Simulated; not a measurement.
# C4H13BO at 2 levels of theory: results, times and hardware

C4H13BO (SMILES [BH3-][OH+]CCCC) has 19 atoms, and is taken here as neutral and with spin multiplicity 1. A run at the r²SCAN-D4/def2-SVP level (149 basis functions) took 4.2 s, on 2 threads of an Arm Neoverse V1. Every run below took under ten seconds.

Neighbour distances include: C–O 1.42 Å, B–O 1.66 Å, C–C 1.52 to 1.53 Å, O–H 0.96 Å. Single points, computed with an electronic-structure code. Each run used 2 threads of an Arm Neoverse V1.

| Method | Basis | Energy (hartree) | HOMO–LUMO gap (eV) | Wall time | Notes |
| --- | --- | --- | --- | --- | --- |
| r²SCAN-D4 | def2-SVP (149 functions) | −259.94166 | 7.07 | 4.2 s | no search from other starts |
| HF | STO-3G (43 functions) | −255.42441 | – | 0.28 s |  |

No cost ratio is given, since the runs differ in settings.

The r²SCAN-D4/def2-SVP run was launched with `dft run input.yaml --threads 2 --pin off --max-ram 6090MiB --events-out events.jsonl --progress --plain --runs-dir runs`.

Times are wall-clock times, each measured once on a host shared with other jobs, which makes it rough. The times of the program are those of a development build of December 2026. Unless noted, its times include a search for a lower state from other starts. Results belong to these settings; their convergence is not shown here.
